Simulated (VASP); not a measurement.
# Timings for PdAgS3: PBE and r²SCAN

The system is a crystal of composition PdAgS3. A run at the r²SCAN-D3(BJ) level (5 atoms, 8×8×8 k mesh) took 5.2 min in VASP, with 1 MPI rank on an Intel Xeon.

Cell: 5 atoms, space group Pm-3m, edges of 4.776 Å, angles of 90°, 21.78 Å³ per atom. Single points with fields on a grid, computed with VASP 6.6.1. Settings: no spin polarisation.

| Method | Basis | k mesh | Gap (eV) | Pressure (GPa) | Wall time | Hardware |
| --- | --- | --- | --- | --- | --- | --- |
| PBE | PAW (Ag, Pd, S), 520 eV | 4×4×4 | none | −0.1 | 20 s | 1 MPI rank, Intel Xeon Platinum 8488C (Sapphire Rapids) |
| r²SCAN-D3(BJ) | PAW (Ag, Pd, S), 550 eV | 8×8×8 | none | −0.1 | 5.2 min | 1 MPI rank, Intel Xeon |

No ratio is drawn from the two times, since the runs differ in hardware and settings. The time of r²SCAN-D3(BJ) includes a first step with PBE, which took 96 s.

The starting cell is the same as above. Relaxation of cell and atoms, computed with VASP 6.6.1. Settings: plane waves to 550 eV with PAW (Ag, Pd, S); an 8×8×8 k mesh; no spin polarisation. r²SCAN-D3(BJ) took 11 min with 1 MPI rank on an AMD EPYC (Zen 5). Result: relaxed volume 21.76 Å³/atom, no gap.

The time of r²SCAN-D3(BJ) includes a first relaxation with PBE, which took 1.9 min.

Each step of the r²SCAN-D3(BJ) (single point) run was launched with `mpirun -np 1 vasp_std > vasp.out`.

Times are wall-clock times, each measured once on a host shared with other jobs, which makes it rough. The results hold for the settings shown, and need not be converged.
